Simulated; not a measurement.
# The cost of calculations on C4H12O2Si

C4H12O2Si (SMILES CC[SiH](OC)OC) has 19 atoms, and is taken here as neutral and with spin multiplicity 1. A run at the r²SCAN-D4/def2-SVP level (162 basis functions) needed 2.2 s, on 4 threads of an Arm Neoverse V1. Every run below took under ten seconds.

Neighbour distances include: Si–O 1.62 to 1.63 Å, Si–C 1.90 Å, C–O 1.40 Å, C–C 1.52 Å. Single points, computed with an electronic-structure code. Hardware for each run: 4 threads of an Arm Neoverse V1.
- r²SCAN-D4 (def2-SVP, 162 functions; no search from other starts): 2.2 s; energy −599.12669 hartree
- HF (STO-3G, 51 functions): 0.20 s; energy −589.95772 hartree

No ratio is drawn from the two times, since the runs differ in settings.

The r²SCAN-D4/def2-SVP run was launched with `dft run input.yaml --threads 4 --pin off --max-ram 7830MiB --events-out events.jsonl --progress --plain --runs-dir runs`.

Times are wall-clock times, each measured once on a host shared with other jobs, which makes it rough. The program was a development build of December 2026, and later builds may differ in speed. Unless noted, its times include a search for a lower state from other starts. Results belong to these settings; their convergence is not shown here.
